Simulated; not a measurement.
# How long does r²SCAN take for SrCd2Pb2?

The system is a crystal of composition SrCd2Pb2. A relaxation of cell and atoms at the r²SCAN level (5 atoms, 10×10×10 k mesh) needed 6.4 min, on 1 thread of an Arm Neoverse V1. Every run below took under ten minutes.

Starting cell: 5 atoms, space group I4/mmm, edges of 7.626 Å, angles of 144.3°, 144.3° and 51.4°, 30.10 Å³ per atom. Relaxation of cell and atoms, run with an electronic-structure code. Settings: plane waves to 500 eV with PAW; a 10×10×10 k mesh; no spin polarisation. r²SCAN took 6.4 min on 1 thread of an Arm Neoverse V1. Result: relaxed volume 30.27 Å³/atom, no gap.

Starting cell: 5 atoms, space group I4/mmm, edges of 7.605 Å, angles of 144.7°, 144.7° and 50.7°, 29.18 Å³ per atom. Relaxation of cell and atoms, run with an electronic-structure code. Settings: plane waves to 420 eV with PAW; a 12×12×12 k mesh; no spin polarisation. PBEsol took 2.6 min on 1 thread of an Intel Xeon Platinum 8488C (Sapphire Rapids). Result: relaxed volume 29.27 Å³/atom, no gap.

The r²SCAN run was launched with `dft run input.yaml --threads 1 --pin off --max-ram 2560MiB --backend cpu --events-out ev --progress --plain --runs-dir out`.

Times are wall-clock times, each measured once on a host shared with other jobs, which makes it rough. The program was a development build of December 2026, and later builds may differ in speed. The results hold for the settings shown, and need not be converged.
